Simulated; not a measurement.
# The cost of calculations on CHSe

CHSe has 3 atoms, and is taken here with a charge of +1 and with spin multiplicity 5, which need not be its ground state. A run at the CCSD(T)/def2-QZVPP level (176 basis functions) took 48 s, on 1 thread of an Arm Neoverse V2.

Neighbour distances: C–Se 1.84 Å, Se–H 1.48 Å. Single points, run with an electronic-structure code. Settings: def2-QZVPP (176 functions). Hardware for each run: 1 thread of an Arm Neoverse V2.

| Method | Energy (hartree) | Correlation energy (hartree) | Wall time | Notes |
| --- | --- | --- | --- | --- |
| BLYP | −2439.72592 | – | 3.8 s | unrestricted |
| PBE | −2439.29013 | – | 3.4 s | unrestricted |
| B97M-V | −2439.26488 | – | 17 s | unrestricted |
| r²SCAN | −2439.67807 | – | 9.0 s | unrestricted |
| HF | −2437.85111 | – | 4.8 s | unrestricted |
| B3LYP | −2439.73254 | – | 6.0 s | unrestricted |
| PBE0 | −2439.37254 | – | 6.0 s | unrestricted |
| ωB97M-V | −2439.54294 | – | 18 s | unrestricted |
| B2PLYP | −2439.25225 | – | 11 s | 15 frozen orbitals; unrestricted |
| CCSD(T) | −2438.08845 | −0.24401 | 48 s | 15 frozen orbitals; restricted open-shell |

No ratio to PBE is drawn for the higher levels, because of different settings or searches for a lower state.

The CCSD(T) run was launched with `dft run in.yaml --threads 1 --pin off --events-out ev --progress --plain --max-ram 2393MiB`.

Each time is the wall time of a single run on a host shared with other jobs, which makes it rough. The program was a development build of December 2026, and later builds may differ in speed. Unless noted, its times include a search for a lower state from other starts. The results hold for the settings shown, and need not be converged.
